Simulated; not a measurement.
# How long does r²SCAN take for CClF2Ge?

CClF2Ge has 5 atoms, and is taken here with a charge of +1 and with spin multiplicity 1. A run at the r²SCAN-D4/def2-SVP level (92 basis functions) needed 1.4 s, on 1 thread of an Intel Xeon 6975P-C (Granite Rapids). Every run below took under ten seconds.

Neighbour distances: Ge–Cl 2.03 Å, C–F 1.30 Å. No bond of normal length joins CF2 and GeCl, which come within 2.63 Å. Single points, run with an electronic-structure code. Each run used 1 thread of an Intel Xeon 6975P-C (Granite Rapids).
- r²SCAN-D4 (def2-SVP, 92 functions; no search from other starts): 1.4 s; energy −2773.89863 hartree, HOMO–LUMO gap 2.81 eV
- HF (STO-3G, 42 functions): 0.20 s; energy −2739.54883 hartree

No cost ratio is given, since the runs differ in settings.

The r²SCAN-D4/def2-SVP run was launched with `dft run input.yaml --threads 1 --pin off --max-ram 2610MiB --events-out events.jsonl --progress --plain --runs-dir runs`.

Each time is the wall time of a single run on a host shared with other jobs, which makes it rough. The program was a development build of December 2026, and later builds may differ in speed. Unless noted, its times include a search for a lower state from other starts. Results belong to these settings; their convergence is not shown here.
